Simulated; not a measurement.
The cost of calculations on AgCd2InS4

The system is a crystal of composition AgCd2InS4. A run at the HSE06 level (8 atoms, 4×4×2 k mesh) needed 2.1 min, on 4 threads of an Intel Xeon 6975P-C (Granite Rapids). Every run below took under five minutes.

Cell: 8 atoms, space group Cm, edges of 7.845, 7.845 and 7.197 Å, angles of 116.1°, 116.1° and 30.5°, 25.04 Å³ per atom. Single points with forces, stress and bands on a path, run with an electronic-structure code. Settings: no spin polarisation. Each run used 4 threads of an Intel Xeon 6975P-C (Granite Rapids).

Method  Basis        k mesh  Gap (eV)  Pressure (GPa)  Largest force (eV/Å)  Wall time
PBE     PAW, 420 eV  6×6×4   0.23      1.5             0.179                 11 s
r²SCAN  PAW, 500 eV  6×6×4   0.59      0.0             0.002                 14 s
HSE06   PAW, 420 eV  4×4×2   1.24      0.3             0.168                 2.1 min
PBE0    PAW, 420 eV  4×4×2   1.91      0.1             0.186                 1.9 min

No ratio to PBE is drawn for r²SCAN, HSE06 or PBE0, since the runs differ in settings.

Starting cell: 8 atoms, space group Cm, edges of 7.924, 7.924 and 7.255 Å, angles of 116.2°, 116.2° and 30.5°, 25.70 Å³ per atom. Relaxation of cell and atoms, computed with an electronic-structure code. Further output: fields on a grid. Settings: plane waves to 500 eV with PAW; a 6×6×4 k mesh; no spin polarisation. r²SCAN took 75 s on 4 threads of an Intel Xeon 6975P-C (Granite Rapids). Result: relaxed volume 25.04 Å³/atom, gap 0.59 eV.

The HSE06 run was launched with:
    dft run input.yaml --threads 4 --pin off --max-ram 5529MiB --backend cpu --events-out ev --progress --plain --runs-dir out

Each time is the wall time of a single run on a shared host, where other jobs can slow it. The times of the program are those of a development build of December 2026. Gaps are read on the k mesh, which can miss the band edges. The results hold for the settings shown, and need not be converged.
